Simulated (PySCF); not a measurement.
C5H18F2OSi5 at 2 levels of theory: results, times and hardware

C5H18F2OSi5 (SMILES CO[SiH]1C[SiH]([SiH3])C[SiH2]C[Si](F)(F)C1) has 31 atoms, and is taken here as neutral and with spin multiplicity 1. A run at the PBE0/def2-SVP level (292 basis functions) took 1.7 min in PySCF, on 1 thread of an Arm Neoverse N1.

Neighbour distances include: Si–Si 2.32 Å, Si–F 1.61 to 1.62 Å, Si–O 1.63 Å, Si–C 1.88 to 1.91 Å. NMR calculation, run with PySCF 2.14.0 (with in-house routines). Settings: 6-31G* (238 functions); density fitting. B97-2 took 2.6 min on 1 thread of an Arm Neoverse N1. Result: mean C shielding 184.3 ppm, mean H shielding 30.17 ppm, HOMO–LUMO gap 7.88 eV.

The geometry is the same as above. Single point, run with PySCF 2.14.0 (with in-house routines). Settings: def2-SVP (292 functions); density fitting. PBE0 took 1.7 min on 1 thread of an Arm Neoverse N1. Result: energy −1922.02899 hartree, HOMO–LUMO gap 7.99 eV, dipole 1.57 D.

Each time is the wall time of a single run on a host shared with other jobs, which makes it rough. Results belong to these settings; their convergence is not shown here.
